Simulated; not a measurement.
# Timings for CH8GeOSi: BLYP, CCSD(T) and more

CH8GeOSi (SMILES C[SiH2][GeH2][OH]) has 12 atoms, and is taken here as neutral and with spin multiplicity 1. A run at the CCSD(T)/def2-TZVPP level (264 basis functions) needed 5.1 min, on 4 threads of an Intel Xeon at 2.5 GHz. Every run below took under ten minutes.

Neighbour distances include: Ge–Si 2.39 Å, Ge–O 1.80 Å, Si–C 1.87 Å, Ge–H 1.54 to 1.55 Å. Single points, run with an electronic-structure code. Each one ran with 4 threads of an Intel Xeon at 2.5 GHz.

| Method | Basis | Energy (hartree) | Correlation energy (hartree) | HOMO–LUMO gap (eV) | Dipole (D) | Wall time | Notes |
| --- | --- | --- | --- | --- | --- | --- | --- |
| BLYP-D4 | def2-TZVPP (264 functions) | −2484.74801 | – | 5.12 | – | 8.0 s |  |
| revPBE-D4 | def2-TZVPP (264 functions) | −2484.49035 | – | 5.20 | – | 6.5 s |  |
| B97M-V | def2-TZVPP (264 functions) | −2484.24507 | – | 5.71 | – | 17 s |  |
| r²SCAN-D4 | def2-TZVPP (264 functions) | −2484.62933 | – | 5.74 | 1.45 | 13 s | also forces |
| HSE06-D4 | def2-TZVPP (264 functions) | −2484.20242 | – | 6.50 | – | 9.5 s |  |
| PBE0-D4 | def2-TZVPP (264 functions) | −2484.21556 | – | 7.27 | – | 11 s |  |
| r²SCANh-D4 | def2-TZVPP (264 functions) | −2484.61417 | – | 6.51 | – | 12 s |  |
| PBE-QIDH | def2-TZVPP (264 functions) | −2483.78280 | – | – | – | 18 s | 16 frozen orbitals |
| MP2 | def2-QZVPP (513 functions) | −2482.95152 | −1.11572 | – | – | 60 s | 16 frozen orbitals |
| RPA@PBE | def2-TZVPP (264 functions) | −2483.06635 | −1.35537 | – | – | 12 s | 16 frozen orbitals |
| CCSD(T) | def2-TZVPP (264 functions) | −2482.66437 | −0.88547 | – | – | 5.1 min | 16 frozen orbitals |

At the same numerical settings on the same kind of machine, PBE-QIDH/def2-TZVPP took about 2.7 times as long as revPBE-D4/def2-TZVPP, RPA@PBE/def2-TZVPP about 1.8 times and CCSD(T)/def2-TZVPP about 46 times. No ratio to revPBE-D4/def2-TZVPP is drawn for r²SCAN-D4/def2-TZVPP or MP2/def2-QZVPP, since the runs differ in settings.

The CCSD(T)/def2-TZVPP run was launched with `dft run in.yaml --threads 4 --pin off --events-out ev --progress --plain --max-ram 10444MiB`.

Each time is the wall time of a single run on a shared host, where other jobs can slow it. The program was a development build of December 2026, and later builds may differ in speed. Unless noted, its times include a search for a lower state from other starts. The results hold for the settings shown, and need not be converged.
